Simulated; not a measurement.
# Timings for VSeF3: PBE, PBE0 and more

VSeF3 has 5 atoms, and is taken here with a charge of −1 and with spin multiplicity 2. A run at the PBE0-D4/def2-TZVPD level (225 basis functions) took 28 s, on 4 threads of an Arm Neoverse V1, building on an earlier run. Every run below took under a minute.

Neighbour distances: V–Se 2.14 Å, V–F 1.70 Å. Single points, computed with an electronic-structure code. Settings: def2-TZVPD (225 functions); unrestricted; no search from other starts; started from an earlier run. Each run used 4 threads of an Arm Neoverse V1.
- PBE-D4: 14 s; energy −3644.67868 hartree
- r²SCAN-D4: 32 s; energy −3645.37666 hartree
- PBE0-D4: 28 s; energy −3644.73385 hartree

No ratio to PBE-D4 is drawn for r²SCAN-D4 or PBE0-D4, because of a start from an earlier run. The highest filled level lies above zero in at least one run, where the extra charge is then held only by the finite basis.

The PBE0-D4 run was launched with `dft run in.yaml --threads 4 --pin off --events-out ev --progress --plain --max-ram 3916MiB`.

Each time is the wall time of a single run on a shared host, where other jobs can slow it. The times of the program are those of a development build of December 2026. The results hold for the settings shown, and need not be converged.
